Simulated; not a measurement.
# Timings for CH3LiSi3: HF and r²SCAN

CH3LiSi3 has 8 atoms, and is taken here as neutral and with spin multiplicity 1. A run at the r²SCAN-D4/def2-SVP level (92 basis functions) finished in 5.1 s, on 1 thread of an Arm Neoverse V2.

Neighbour distances include: Si–Si 2.19 to 2.28 Å, Si–C 1.89 to 1.98 Å, Li–Si 2.60 to 2.88 Å, Li–C 2.44 Å. Single points, computed with an electronic-structure code. Each run used 1 thread of an Arm Neoverse V2.

| Method | Basis | Energy (hartree) | Wall time | Notes |
| --- | --- | --- | --- | --- |
| r²SCAN-D4 | def2-SVP (92 functions) | −915.29699 | 5.1 s | no search from other starts |
| HF | STO-3G (40 functions) | −903.10046 | 0.36 s |  |

No ratio is drawn from the two times, since the runs differ in settings.

The r²SCAN-D4/def2-SVP run was launched with `dft run input.yaml --threads 1 --pin off --max-ram 2610MiB --events-out events.jsonl --progress --plain --runs-dir runs`.

Each time is the wall time of a single run on a host shared with other jobs, which makes it rough. The times of the program are those of a development build of December 2026. Unless noted, its times include a search for a lower state from other starts. The results hold for the settings shown, and need not be converged.
